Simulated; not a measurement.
# Timings for C3H4BF3O: r²SCAN, CCSD(T) and more

C3H4BF3O (SMILES BC1(C(F)(F)F)CO1) has 12 atoms, and is taken here as neutral and with spin multiplicity 1. A run at the CCSD(T)/def2-SVP level (132 basis functions) needed 81 s, on 2 threads of an Intel Xeon at 2.5 GHz (Skylake/Cascade Lake). Every run below took under five minutes.

Neighbour distances include: C–F 1.33 to 1.34 Å, C–O 1.39 to 1.42 Å, C–C 1.49 to 1.51 Å, B–C 1.55 Å. Single points, computed with an electronic-structure code. Hardware for each run: 2 threads of an Intel Xeon at 2.5 GHz (Skylake/Cascade Lake).

| Method | Basis | Energy (hartree) | Correlation energy (hartree) | HOMO–LUMO gap (eV) | Dipole (D) | Wall time | Notes |
| --- | --- | --- | --- | --- | --- | --- | --- |
| PBE0 | def2-SVPD (204 functions) | −515.37897 | – | 6.56 | 2.43 | 20 s | also forces |
| MP2 | def2-TZVPP (304 functions) | −515.50840 | −1.55092 | – | – | 26 s | 8 frozen orbitals |
| CCSD(T) | def2-SVP (132 functions) | −514.61338 | −1.27904 | – | – | 81 s | 8 frozen orbitals |

No ratio to PBE0/def2-SVPD is drawn for MP2/def2-TZVPP or CCSD(T)/def2-SVP, since the runs differ in settings.

Another geometry was used too. Neighbour distances include: C–F 1.34 to 1.35 Å, C–O 1.38 to 1.41 Å, C–C 1.49 to 1.52 Å, B–C 1.56 Å. Single point, run with an electronic-structure code. Settings: def2-SVP (132 functions); no search from other starts. r²SCAN-D4 took 6.3 s on 2 threads of an Intel Xeon at 2.5 GHz (Skylake/Cascade Lake). Result: energy −515.62758 hartree, HOMO–LUMO gap 4.41 eV.

The CCSD(T)/def2-SVP run was launched with `dft run input.yaml --threads 2 --pin off --max-ram 5220MiB --events-out events.jsonl --progress --plain --runs-dir runs`.

Times are wall-clock times, each measured once on a shared host, where other jobs can slow it. The times of the program are those of a development build of December 2026. Unless noted, its times include a search for a lower state from other starts. The results hold for the settings shown, and need not be converged.
